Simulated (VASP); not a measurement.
# Co2NiSi8: results and run times by method

The system is a supercell of composition Co2NiSi8. A run at the r²SCAN level (11 atoms, 3×3×3 k mesh) needed 13 min in VASP, with 1 MPI rank on an Intel Xeon.

Cell: 11 atoms, edges of 5.360 Å, angles of 90°, 14.00 Å³ per atom. Single points with forces, stress and populations, computed with VASP 6.6.1. Settings: spin-polarised.
- PBE (plane waves to 520 eV with PAW (Co, Ni, Si); 6×6×6 mesh): 19 min with 1 MPI rank on an AMD EPYC (Zen 5); no gap, pressure −3.6 GPa, largest force 0.212 eV/Å
- r²SCAN (plane waves to 580 eV with PAW (Co, Ni, Si); 3×3×3 mesh): 13 min with 1 MPI rank on an Intel Xeon; no gap, pressure −7.0 GPa, largest force 0.201 eV/Å

No cost ratio is given, since the runs differ in hardware and settings. The time of r²SCAN includes a first step with PBE, which took 4.7 min.

Each step of the r²SCAN run was launched with `mpirun -np 1 vasp_std > vasp.out`.

Each time is the wall time of a single run on a host shared with other jobs, which makes it rough. The results hold for the settings shown, and need not be converged.
